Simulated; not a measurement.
# La37O54 at 3 levels of theory: results, times and hardware

The system is a supercell of composition La37O54 with a charge of +3 per cell. A run at the HSE06 level (91 atoms, 1×1×1 k mesh) took 15 min, on 8 threads of an AMD EPYC (Zen 3), building on an earlier run.

Cell: 91 atoms, edges of 11.822, 11.822 and 12.376 Å, angles of 90°, 90° and 120°, 16.46 Å³ per atom. Single points with forces, run with an electronic-structure code. Settings: a 1×1×1 k mesh; no spin polarisation.
- PBE (plane waves to 420 eV with PAW (an earlier set); started from an earlier run): 2.4 s on one NVIDIA H100 GPU and 4 threads of an AMD EPYC 7R13 (Zen 3); gap 3.40 eV, largest force 0.026 eV/Å
- r²SCAN (plane waves to 500 eV with PAW (an earlier set)): 81 s on 8 threads of an AMD EPYC (Zen 3); gap 3.81 eV, largest force 0.068 eV/Å
- HSE06 (plane waves to 420 eV with PAW (an earlier set); started from an earlier run; also populations and analysis of states): 15 min on 8 threads of an AMD EPYC (Zen 3); gap 4.79 eV, largest force 0.222 eV/Å

No ratio to PBE is drawn for r²SCAN or HSE06, since the runs differ in hardware and settings. The gap is 1.39 eV wider with HSE06 than with PBE.

The HSE06 run was launched with `dft run input.yaml --threads 8 --pin off --max-ram 19783MiB --backend cpu --events-out ev --progress --plain --runs-dir out`.

Times are wall-clock times, each measured once on a host shared with other jobs, which makes it rough. Other jobs may have used the GPU too. The times of the program are those of a development build of December 2026. Gaps lie between the cell's highest filled and lowest empty level on the k mesh. The results hold for the settings shown, and need not be converged.
